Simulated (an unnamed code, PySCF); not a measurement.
# Timings for C5H7ClF2O: r²SCAN and more

C5H7ClF2O (SMILES FCOC1CC(Cl)C1F) has 16 atoms, and is taken here as neutral and with spin multiplicity 1.

Neighbour distances include: C–Cl 1.77 Å, C–F 1.37 to 1.38 Å, C–O 1.37 to 1.41 Å, C–C 1.53 to 1.55 Å. Single points, run with the unnamed code. Hardware for each run: 4 threads of an Arm Neoverse V1.
- r²SCAN-D4 (def2-SVP, 165 functions; no search from other starts): 2.9 s; energy −929.04786 hartree
- HF (STO-3G, 56 functions): 0.30 s; energy −915.59358 hartree

No ratio is drawn from the two times, since the runs differ in settings.

Neighbour distances include: C–Cl 1.77 Å, C–F 1.37 to 1.38 Å, C–O 1.37 to 1.41 Å, C–C 1.53 to 1.55 Å. NMR calculation with field gradients, run with PySCF 2.14.0 (with in-house routines). Settings: pcSseg-1 (195 functions); density fitting; PBE0. Result: mean C shielding 112.3 ppm, mean H shielding 27.34 ppm, HOMO–LUMO gap 8.47 eV.

The r²SCAN-D4/def2-SVP run was launched with `dft run input.yaml --threads 4 --pin off --max-ram 7830MiB --events-out events.jsonl --progress --plain --runs-dir runs`.

Each time is the wall time of a single run on a host shared with other jobs, which makes it rough. The times of the unnamed code are those of a development build of December 2026. Unless noted, its times include a search for a lower state from other starts. The results hold for the settings shown, and need not be converged.
